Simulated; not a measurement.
Timings for Cd2C62: PBEsol and HSE06

The system is a supercell of composition Cd2C62. A run at the HSE06 level (64 atoms, 1×1×1 shifted k mesh) needed 57 s, on 7 threads of an Arm Neoverse V2. Every run below took under a minute.

Cell: 64 atoms, edges of 7.108 Å, angles of 90°, 5.61 Å³ per atom. Single point with forces, populations and analysis of states, computed with an electronic-structure code. Settings: plane waves to 420 eV with PAW; a 1×1×1 shifted k mesh; no spin polarisation; symmetry off. HSE06 took 57 s on 7 threads of an Arm Neoverse V2. Result: largest force 0.099 eV/Å.

At one k point in this cell, the results of HSE06 may be off.

Starting cell: 64 atoms, edges of 7.108 Å, angles of 90°, 5.61 Å³ per atom. Its atoms' positions may differ from those above. Relaxation of the atoms, run with an electronic-structure code. Further output: populations. Settings: plane waves to 420 eV with PAW; a 1×1×1 shifted k mesh; no spin polarisation; symmetry off. PBEsol took 18 s on 7 threads of an Arm Neoverse V2. Result: gap 0.59 eV.

The HSE06 run was launched with:
    dft run in.yaml --threads 7 --pin off --max-ram 13300MiB --runs-dir r --events-out ev --progress --plain

Times are wall-clock times, each measured once on a shared host, where other jobs can slow it. The times of the program are those of a development build of December 2026. Gaps lie between the cell's highest filled and lowest empty level on the k mesh. The 1×1×1 mesh is coarse, and a denser one would cost more. The results hold for the settings shown, and need not be converged.
